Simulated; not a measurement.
# Timings for As4: PBE, CCSD(T) and more

As4 has 4 atoms, and is taken here with a charge of +1 and with spin multiplicity 2. A run at the CCSD(T)/def2-SVP level (128 basis functions) finished in 63 s, on 4 threads of an Arm Neoverse V1, building on an earlier run. Every run below took under five minutes.

Neighbour distances: As–As 2.41 to 2.73 Å. Single points, computed with an electronic-structure code. Settings: unrestricted; no search from other starts; started from an earlier run. Each run used 4 threads of an Arm Neoverse V1.

| Method | Basis | Energy (hartree) | Correlation energy (hartree) | Wall time | Notes |
| --- | --- | --- | --- | --- | --- |
| BLYP-D4 | def2-TZVP (192 functions) | −8943.52447 | – | 4.2 s |  |
| PBE-D4 | def2-TZVP (192 functions) | −8941.97687 | – | 4.7 s | also forces |
| r²SCAN-D4 | def2-TZVP (192 functions) | −8943.25557 | – | 11 s |  |
| PBE0-D4 | def2-TZVP (192 functions) | −8942.21150 | – | 10 s |  |
| B2PLYP | def2-TZVP (192 functions) | −8941.80336 | – | 14 s | 36 frozen orbitals |
| CCSD(T) | def2-SVP (128 functions) | −8936.38039 | −0.90165 | 63 s | 36 frozen orbitals |

No ratio to PBE-D4/def2-TZVP is drawn for the higher levels, since the runs differ in settings. ⟨S²⟩ of the unrestricted determinant reaches 1.48, against 0.75 for a pure spin state.

The CCSD(T)/def2-SVP run was launched with `dft run in.yaml --threads 4 --pin off --events-out ev --progress --plain --max-ram 4787MiB`.

Times are wall-clock times, each measured once on a shared host, where other jobs can slow it. The program was a development build of December 2026, and later builds may differ in speed. Results belong to these settings; their convergence is not shown here.
